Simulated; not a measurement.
# What PBE and PBE0 cost for Pb4S4

Pb4S4 has 8 atoms, and is taken here with a charge of −1 and with spin multiplicity 2. A run at the PBE0-D4/def2-SVP level (176 basis functions) finished in 16 s, on 4 threads of an Arm Neoverse V1, building on an earlier run.

Neighbour distances: Pb–Pb 3.51 Å, Pb–S 2.47 to 2.96 Å. Single points, run with an electronic-structure code. Settings: def2-SVP (176 functions); unrestricted; no search from other starts; core potential; started from an earlier run. Each one ran with 4 threads of an Arm Neoverse V1.
- PBE-D4 (also forces): 9.0 s; energy −2363.63927 hartree
- r²SCAN-D4: 25 s; energy −2364.43495 hartree
- PBE0-D4: 16 s; energy −2363.62608 hartree

No ratio to PBE-D4 is drawn for r²SCAN-D4 or PBE0-D4, since the runs differ in settings. The highest filled level lies above zero in at least one run, where the extra charge is then held only by the finite basis.

The PBE0-D4 run was launched with `dft run in.yaml --threads 4 --pin off --events-out ev --progress --plain --max-ram 6963MiB`.

Each time is the wall time of a single run on a host shared with other jobs, which makes it rough. The times of the program are those of a development build of December 2026. Results belong to these settings; their convergence is not shown here.
